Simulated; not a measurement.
# The cost of calculations on BSiH2Cl2F

BSiH2Cl2F has 7 atoms, and is taken here as neutral and with spin multiplicity 1. A run at the r²SCAN-D4/def2-SVP level (92 basis functions) took 2.6 s, on 1 thread of an Intel Xeon Platinum 8259CL (Cascade Lake).

Neighbour distances: Si–F 1.66 Å, B–Cl 1.69 to 1.71 Å, Si–H 1.48 Å, B–H 1.17 Å. No bond of normal length joins BHCl2 and SiHF, which come within 2.73 Å. Single points, computed with an electronic-structure code. Each one ran with 1 thread of an Intel Xeon Platinum 8259CL (Cascade Lake).

| Method | Basis | Energy (hartree) | HOMO–LUMO gap (eV) | Wall time | Notes |
| --- | --- | --- | --- | --- | --- |
| r²SCAN-D4 | def2-SVP (92 functions) | −1335.22238 | 2.77 | 2.6 s | no search from other starts |
| HF | STO-3G (39 functions) | −1318.34912 | – | 0.58 s |  |

No ratio is drawn from the two times, since the runs differ in settings.

The r²SCAN-D4/def2-SVP run was launched with `dft run input.yaml --threads 1 --pin off --max-ram 2610MiB --events-out events.jsonl --progress --plain --runs-dir runs`.

Times are wall-clock times, each measured once on a host shared with other jobs, which makes it rough. The program was a development build of December 2026, and later builds may differ in speed. Unless noted, its times include a search for a lower state from other starts. The results hold for the settings shown, and need not be converged.
